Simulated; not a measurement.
# What PBE0 and CCSD(T) cost for InGe2F

InGe2F has 4 atoms, and is taken here with a charge of +1 and with spin multiplicity 2. A run at the CCSD(T)/def2-SVP level (104 basis functions) finished in 41 s, on 2 threads of an Intel Xeon 6975P-C (Granite Rapids).

Neighbour distances: Ge–Ge 2.51 Å, Ge–F 2.08 to 2.18 Å. No bond of normal length joins Ge2F and In, which come within 2.50 Å. Single points, computed with an electronic-structure code. Settings: unrestricted; core potential. Each one ran with 2 threads of an Intel Xeon 6975P-C (Granite Rapids).

| Method | Basis | Energy (hartree) | Correlation energy (hartree) | Wall time | Notes |
| --- | --- | --- | --- | --- | --- |
| PBE0 | def2-TZVPD (204 functions) | −4443.20621 | – | 18 s | also forces |
| MP2 | def2-TZVPP (177 functions) | −4440.18142 | −0.93798 | 85 s | 23 frozen orbitals |
| CCSD(T) | def2-SVP (104 functions) | −4439.26541 | −0.67631 | 41 s | 23 frozen orbitals |

No ratio to PBE0/def2-TZVPD is drawn for MP2/def2-TZVPP or CCSD(T)/def2-SVP, since the runs differ in settings.

The CCSD(T)/def2-SVP run was launched with `dft run input.yaml --threads 2 --pin off --max-ram 4350MiB --events-out events.jsonl --progress --plain --runs-dir runs`.

Times are wall-clock times, each measured once on a host shared with other jobs, which makes it rough. The times of the program are those of a development build of December 2026. Unless noted, its times include a search for a lower state from other starts. The results hold for the settings shown, and need not be converged.
